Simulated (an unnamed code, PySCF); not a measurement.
# The cost of calculations on C4H4F2N2

C4H4F2N2 (SMILES FC(F)c1cc[nH]n1) has 12 atoms, and is taken here as neutral and with spin multiplicity 1. A run at the CCSD(T)/def2-SVP level (132 basis functions) took 25 s in the unnamed code, on 4 threads of an Arm Neoverse V1.

Neighbour distances include: C–F 1.36 Å, N–N 1.34 Å, C–N 1.33 to 1.36 Å, C–C 1.38 to 1.49 Å. NMR calculations, run with PySCF 2.14.0 (with in-house routines). Settings: pcSseg-1 (156 functions); density fitting; continuum solvent, tetrahydrofuran. Hardware for each run: 1 thread of an Arm Neoverse V2.
- OPBE: mean C shielding 62.8 ppm, mean H shielding 23.34 ppm, HOMO–LUMO gap 5.62 eV
- PBE0: mean C shielding 55.1 ppm, mean H shielding 23.31 ppm, HOMO–LUMO gap 7.65 eV

Another geometry was used too. Neighbour distances include: C–F 1.35 Å, N–N 1.32 Å, C–N 1.33 to 1.36 Å, C–C 1.38 to 1.49 Å. Single points, run with the unnamed code. Each one ran with 4 threads of an Arm Neoverse V1.
- MP2 (def2-TZVPP, 304 functions; 8 frozen orbitals): 6.9 s; energy −463.26630 hartree, correlation energy −1.53122 hartree
- CCSD(T) (def2-SVP, 132 functions; 8 frozen orbitals): 25 s; energy −462.47479 hartree, correlation energy −1.28629 hartree

No cost ratio is given, since the runs differ in settings.

Another geometry was used too. Neighbour distances include: C–F 1.36 Å, N–N 1.32 Å, C–N 1.32 to 1.35 Å, C–C 1.37 to 1.49 Å. Single point, run with the unnamed code. Settings: def2-SVP (132 functions); no search from other starts. r²SCAN-D4 took 1.6 s on 4 threads of an Arm Neoverse V1. Result: energy −463.42176 hartree.

The CCSD(T)/def2-SVP run was launched with `dft run input.yaml --threads 4 --pin off --max-ram 7830MiB --events-out events.jsonl --progress --plain --runs-dir runs`.

Times are wall-clock times, each measured once on a host shared with other jobs, which makes it rough. The unnamed code was a development build of December 2026, and later builds may differ in speed. Unless noted, its times include a search for a lower state from other starts. The results hold for the settings shown, and need not be converged.
